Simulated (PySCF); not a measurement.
C6H5ClF8: results and run times by method

C6H5ClF8 (SMILES CC(F)(F)C(F)C(F)(F)C(F)(Cl)C(F)F) has 20 atoms, and is taken here as neutral and with spin multiplicity 1. An NMR calculation at the PBE0/6-31G* level (224 basis functions) took 70 s in PySCF, on 1 thread of an Arm Neoverse V1.

Neighbour distances: C–Cl 1.78 Å, C–F 1.34 to 1.36 Å, C–C 1.51 to 1.55 Å, C–H 1.09 to 1.10 Å. NMR calculations, run with PySCF 2.14.0 (with in-house routines). Settings: 6-31G* (224 functions); density fitting. Each run used 1 thread of an Arm Neoverse V1.

Method  Mean C shielding (ppm)  Mean H shielding (ppm)  HOMO–LUMO gap (eV)  Wall time
LDA     93.6                    28.50                   5.98                72 s
PBE0    101.2                   29.05                   8.91                70 s

With matching settings and hardware, PBE0 took about as long as LDA.

Times are wall-clock times, each measured once on a host shared with other jobs, which makes it rough. Results belong to these settings; their convergence is not shown here.
